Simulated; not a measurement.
# ZrB4H16: results and run times by method

ZrB4H16 has 21 atoms, and is taken here as neutral and with spin multiplicity 1. A geometry optimisation at the B3LYP/def2-TZVP level (260 basis functions) finished in 63 s, on 8 threads of an Arm Neoverse N1. Every run below took under five minutes.

Neighbour distances at the start: Zr–B 2.26 to 2.39 Å, Zr–H 2.19 to 2.28 Å, B–H 1.13 to 1.30 Å. Geometry optimisations, computed with an electronic-structure code. Settings: def2-TZVP (260 functions); core potential.

| Method | Energy (hartree) | Wall time | Hardware |
| --- | --- | --- | --- |
| PBE | −155.95138 | 24 s | 8 threads, Arm Neoverse V1 |
| r²SCAN | −156.10230 | 2.3 min | 8 threads, AMD EPYC (Zen 3) |
| B3LYP | −156.20367 | 63 s | 8 threads, Arm Neoverse N1 |
| PBE0 | −155.97813 | 33 s | 8 threads, Arm Neoverse V2 |
| ωB97X-V | −156.10123 | 64 s | 8 threads, AMD EPYC 7R13 (Zen 3) |

No ratio to PBE is drawn for the higher levels, since the runs differ in hardware.

The B3LYP run was launched with `dft run input.yaml --threads 8 --pin off --max-ram 24576MiB --backend cpu --events-out ev --progress --plain --runs-dir out`.

Each time is the wall time of a single run on a host shared with other jobs, which makes it rough. The times of the program are those of a development build of December 2026. Unless noted, its times include a search for a lower state from other starts. Results belong to these settings; their convergence is not shown here.
